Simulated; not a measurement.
# What PBE and CCSD(T) cost for CHAlN

CHAlN has 4 atoms, and is taken here with a charge of +1 and with spin multiplicity 3, which need not be its ground state. A run at the CCSD(T)/def2-QZVPP level (214 basis functions) needed 4.0 min, on 4 threads of an Arm Neoverse V2. Every run below took under five minutes.

Neighbour distances: Al–C 2.00 Å, C–N 1.21 Å, N–H 1.02 Å. Single points, run with an electronic-structure code.

| Method | Basis | Energy (hartree) | Correlation energy (hartree) | Wall time | Hardware | Notes |
| --- | --- | --- | --- | --- | --- | --- |
| PBE | cc-pVDZ (51 functions) | −335.25460 | – | 2.4 s | 1 thread, Arm Neoverse V1 | unrestricted |
| revPBE | cc-pVDZ (51 functions) | −335.43263 | – | 2.4 s | 1 thread, Arm Neoverse V1 | unrestricted |
| r²SCAN | cc-pVDZ (51 functions) | −335.42338 | – | 6.5 s | 1 thread, Arm Neoverse V1 | unrestricted |
| HF | cc-pVDZ (51 functions) | −334.47764 | – | 2.2 s | 1 thread, Arm Neoverse V1 | unrestricted |
| B3LYP | cc-pVDZ (51 functions) | −335.51565 | – | 2.3 s | 1 thread, Arm Neoverse V1 | unrestricted |
| PBE0 | cc-pVDZ (51 functions) | −335.27327 | – | 2.4 s | 1 thread, Arm Neoverse V1 | unrestricted |
| ωB97M-V | cc-pVDZ (51 functions) | −335.44886 | – | 11 s | 1 thread, Arm Neoverse V1 | unrestricted |
| PBE-QIDH | cc-pVDZ (51 functions) | −335.14100 | – | 6.0 s | 1 thread, Arm Neoverse V1 | 7 frozen orbitals; unrestricted |
| MP2 | cc-pVDZ (51 functions) | −334.77763 | −0.30128 | 3.5 s | 1 thread, Arm Neoverse V1 | 7 frozen orbitals; restricted open-shell; also forces |
| RPA@PBE | cc-pVDZ (51 functions) | −334.94841 | −0.49888 | 3.9 s | 1 thread, Arm Neoverse V1 | 7 frozen orbitals; unrestricted |
| CCSD(T) | cc-pVDZ (51 functions) | −334.80940 | −0.33176 | 12 s | 1 thread, Arm Neoverse V1 | 7 frozen orbitals; unrestricted |
| CCSD(T) | def2-TZVPP (118 functions) | −334.90458 | −0.39461 | 20 s | 1 × NVIDIA H100 + 2 threads, AMD EPYC 7R13 (Zen 3) | 7 frozen orbitals; unrestricted |
| CCSD(T) | def2-QZVPP (214 functions) | −334.93690 | −0.41608 | 4.0 min | 4 threads, Arm Neoverse V2 | 7 frozen orbitals; unrestricted |
| CCSDT | STO-3G (20 functions) | −330.61014 | −0.18248 | 3.6 s | 1 thread, Arm Neoverse V1 | 7 frozen orbitals; restricted open-shell; also forces |
| CCSDT(Q) | cc-pVDZ (51 functions) | −334.81200 | −0.33436 | 2.1 min | 1 thread, Arm Neoverse V1 | 7 frozen orbitals; unrestricted |

No ratio to PBE/cc-pVDZ is drawn for the higher levels, because of different hardware or settings or searches for a lower state. CCSDT(Q)/cc-pVDZ lies 2.60 millihartree below CCSD(T)/cc-pVDZ.

The CCSD(T)/def2-QZVPP run was launched with `dft run in.yaml --threads 4 --pin off --events-out ev --progress --plain --max-ram 9574MiB`.

Times are wall-clock times, each measured once on a host shared with other jobs, which makes it rough. Other jobs may have used the GPU too. The times of the program are those of a development build of December 2026. Unless noted, its times include a search for a lower state from other starts. Results belong to these settings; their convergence is not shown here.
